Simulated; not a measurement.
# What r²SCAN and CCSD(T) cost for CH4FGeNSi

CH4FGeNSi (SMILES N#C[SiH2][GeH2][F]) has 9 atoms, and is taken here as neutral and with spin multiplicity 1. A run at the CCSD(T)/def2-SVP level (112 basis functions) took 15 s, on 2 threads of an Arm Neoverse V1. Every run below took under a minute.

Neighbour distances include: Ge–Si 2.39 Å, Ge–F 1.75 Å, Si–C 1.86 Å, C–N 1.16 Å. Single points, computed with an electronic-structure code. Hardware for each run: 2 threads of an Arm Neoverse V1.
- MP2 (def2-TZVPP, 239 functions; 17 frozen orbitals): 6.9 s; energy −2559.47462 hartree, correlation energy −0.95978 hartree
- CCSD(T) (def2-SVP, 112 functions; 17 frozen orbitals): 15 s; energy −2558.74669 hartree, correlation energy −0.84108 hartree

No cost ratio is given, since the runs differ in settings.

Another geometry was used too. Neighbour distances include: Ge–Si 2.36 Å, Ge–F 1.77 Å, Si–C 1.87 Å, C–N 1.15 Å. Single point, run with an electronic-structure code. Settings: def2-SVP (112 functions); no search from other starts. r²SCAN-D4 took 2.3 s on 2 threads of an Arm Neoverse V1. Result: energy −2560.98044 hartree, HOMO–LUMO gap 6.00 eV.

The CCSD(T)/def2-SVP run was launched with `dft run input.yaml --threads 2 --pin off --max-ram 5220MiB --events-out events.jsonl --progress --plain --runs-dir runs`.

Each time is the wall time of a single run on a host shared with other jobs, which makes it rough. The program was a development build of December 2026, and later builds may differ in speed. Unless noted, its times include a search for a lower state from other starts. Results belong to these settings; their convergence is not shown here.
